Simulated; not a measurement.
# What PBE and CCSDTQ cost for SiAsH2

SiAsH2 has 4 atoms, and is taken here as neutral and with spin multiplicity 2. A run at the CCSDTQ/cc-pVDZ level (55 basis functions) took 81 s, on one NVIDIA H100 GPU and 2 threads of an AMD EPYC 7R13 (Zen 3). Every run below took under five minutes.

Neighbour distances: Si–As 2.16 Å, Si–H 1.49 Å. Single points, run with an electronic-structure code.

| Method | Basis | Energy (hartree) | Correlation energy (hartree) | Wall time | Hardware | Notes |
| --- | --- | --- | --- | --- | --- | --- |
| PBE | cc-pVTZ (105 functions) | −2526.08493 | – | 3.2 s | 1 × NVIDIA H100 + 2 threads, AMD EPYC 7R13 (Zen 3) | unrestricted |
| r²SCAN | cc-pVTZ (105 functions) | −2526.53675 | – | 2.9 s | 1 × NVIDIA H100 + 2 threads, AMD EPYC 7R13 (Zen 3) | unrestricted |
| HF | cc-pVTZ (105 functions) | −2524.32171 | – | 2.5 s | 1 thread, AMD EPYC 7R13 (Zen 3) | unrestricted |
| B3LYP | cc-pVTZ (105 functions) | −2526.63768 | – | 2.9 s | 1 × NVIDIA H100 + 2 threads, AMD EPYC 7R13 (Zen 3) | unrestricted |
| HSE06 | cc-pVTZ (105 functions) | −2526.17216 | – | 3.2 s | 1 × NVIDIA H100 + 2 threads, AMD EPYC 7R13 (Zen 3) | unrestricted |
| ωB97M-V | cc-pVTZ (105 functions) | −2526.41907 | – | 5.5 s | 1 × NVIDIA H100 + 2 threads, AMD EPYC 7R13 (Zen 3) | unrestricted |
| B2PLYP | cc-pVTZ (105 functions) | −2526.03720 | – | 3.6 s | 1 × NVIDIA H100 + 2 threads, AMD EPYC 7R13 (Zen 3) | 19 frozen orbitals; unrestricted |
| RPA@PBE | cc-pVTZ (105 functions) | −2524.72100 | −0.43922 | 4.1 s | 1 × NVIDIA H100 + 2 threads, AMD EPYC 7R13 (Zen 3) | 19 frozen orbitals; unrestricted |
| CCSD(T) | cc-pVTZ (105 functions) | −2524.58593 | −0.26419 | 14 s | 1 × NVIDIA H100 + 2 threads, AMD EPYC 7R13 (Zen 3) | 19 frozen orbitals; unrestricted |
| CCSDT(Q) | cc-pVTZ (105 functions) | −2524.58939 | −0.26765 | 44 s | 1 × NVIDIA H100 + 2 threads, AMD EPYC 7R13 (Zen 3) | 19 frozen orbitals; unrestricted |
| CCSDTQ | cc-pVDZ (55 functions) | −2524.45349 | −0.22897 | 81 s | 1 × NVIDIA H100 + 2 threads, AMD EPYC 7R13 (Zen 3) | 19 frozen orbitals; restricted open-shell |

No ratio to PBE/cc-pVTZ is drawn for the higher levels, because of different settings or searches for a lower state. ⟨S²⟩ of the unrestricted determinant reaches 1.18, against 0.75 for a pure spin state. CCSDT(Q)/cc-pVTZ lies 3.46 millihartree below CCSD(T)/cc-pVTZ. The T1 diagnostic reaches 0.071, so coupled cluster is less dependable here than usual.

The CCSDTQ/cc-pVDZ run was launched with `dft run in.yaml --threads 2 --pin off --events-out ev --progress --plain --max-ram 16896MiB --backend cuda --devices 0, --max-vram 18GiB`.

Times are wall-clock times, each measured once on a host shared with other jobs, which makes it rough. Other jobs may have used the GPU too. The program was a development build of December 2026, and later builds may differ in speed. Unless noted, its times include a search for a lower state from other starts. Results belong to these settings; their convergence is not shown here.
